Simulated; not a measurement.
# BaCrO4: results and run times by method

The system is a periodic cell of composition BaCrO4. A run at the r²SCAN level (24 atoms, 3×4×3 k mesh) finished in 57 s, on 1 thread of an Intel Xeon 6975P-C (Granite Rapids).

Cell: 24 atoms, space group Pnma, edges of 9.153, 5.537 and 7.364 Å, angles of 90°, 15.55 Å³ per atom. Single points with forces and stress, run with an electronic-structure code. Settings: no spin polarisation.

| Method | Basis | k mesh | Gap (eV) | Pressure (GPa) | Largest force (eV/Å) | Wall time | Hardware | Notes |
| --- | --- | --- | --- | --- | --- | --- | --- | --- |
| PBE | PAW, 420 eV | 2×4×4 | 2.89 | 2.0 | 0.249 | 14 s | 4 threads, Arm Neoverse V2 |  |
| r²SCAN | PAW, 500 eV | 3×4×3 | 3.17 | −1.7 | 0.357 | 57 s | 1 thread, Intel Xeon 6975P-C (Granite Rapids) | also populations and field gradients |

No cost ratio is given, since the runs differ in hardware and settings.

The r²SCAN run was launched with `dft run input.yaml --threads 1 --pin off --max-ram 2560MiB --backend cpu --events-out ev --progress --plain --runs-dir out`.

Each time is the wall time of a single run on a host shared with other jobs, which makes it rough. The times of the program are those of a development build of December 2026. Gaps are read on the k mesh, which can miss the band edges. The results hold for the settings shown, and need not be converged.
